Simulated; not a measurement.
Timings for MgB3H3O: HF and r²SCAN

MgB3H3O has 8 atoms, and is taken here as neutral and with spin multiplicity 1. A run at the r²SCAN-D4/def2-SVP level (89 basis functions) finished in 2.8 s, on 1 thread of an Arm Neoverse V1. Every run below took under ten seconds.

Neighbour distances include: Mg–O 2.16 Å, Mg–B 2.08 to 2.38 Å, B–O 1.43 Å, B–B 1.64 to 1.83 Å. Single points, run with an electronic-structure code. Each one ran with 1 thread of an Arm Neoverse V1.

Method     Basis                    Energy (hartree)  Wall time  Notes
r²SCAN-D4  def2-SVP (89 functions)  −351.34577        2.8 s      no search from other starts
HF         STO-3G (32 functions)    −345.80349        0.20 s

No cost ratio is given, since the runs differ in settings.

The r²SCAN-D4/def2-SVP run was launched with:
    dft run input.yaml --threads 1 --pin off --max-ram 2610MiB --events-out events.jsonl --progress --plain --runs-dir runs

Each time is the wall time of a single run on a shared host, where other jobs can slow it. The times of the program are those of a development build of December 2026. Unless noted, its times include a search for a lower state from other starts. The results hold for the settings shown, and need not be converged.
